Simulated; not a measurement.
How long does r²SCAN take for BSiHClF2?

BSiHClF2 (SMILES F[B+][SiH](F)Cl) has 6 atoms, and is taken here with a charge of +1 and with spin multiplicity 1. A run at the r²SCAN-D4/def2-SVP level (83 basis functions) finished in 1.5 s, on 1 thread of an Intel Xeon 6975P-C (Granite Rapids). Every run below took under ten seconds.

Neighbour distances include: Si–Cl 1.94 Å, Si–F 1.60 Å, B–Si 2.18 Å, B–F 1.21 Å. Single points, computed with an electronic-structure code. Each run used 1 thread of an Intel Xeon 6975P-C (Granite Rapids).

Method     Basis                    Energy (hartree)  HOMO–LUMO gap (eV)  Wall time  Notes
r²SCAN-D4  def2-SVP (83 functions)  −974.05125        4.96                1.5 s      no search from other starts
HF         STO-3G (34 functions)    −961.06920        –                   0.14 s

No ratio is drawn from the two times, since the runs differ in settings.

The r²SCAN-D4/def2-SVP run was launched with:
    dft run input.yaml --threads 1 --pin off --max-ram 2610MiB --events-out events.jsonl --progress --plain --runs-dir runs

Times are wall-clock times, each measured once on a shared host, where other jobs can slow it. The program was a development build of December 2026, and later builds may differ in speed. Unless noted, its times include a search for a lower state from other starts. The results hold for the settings shown, and need not be converged.
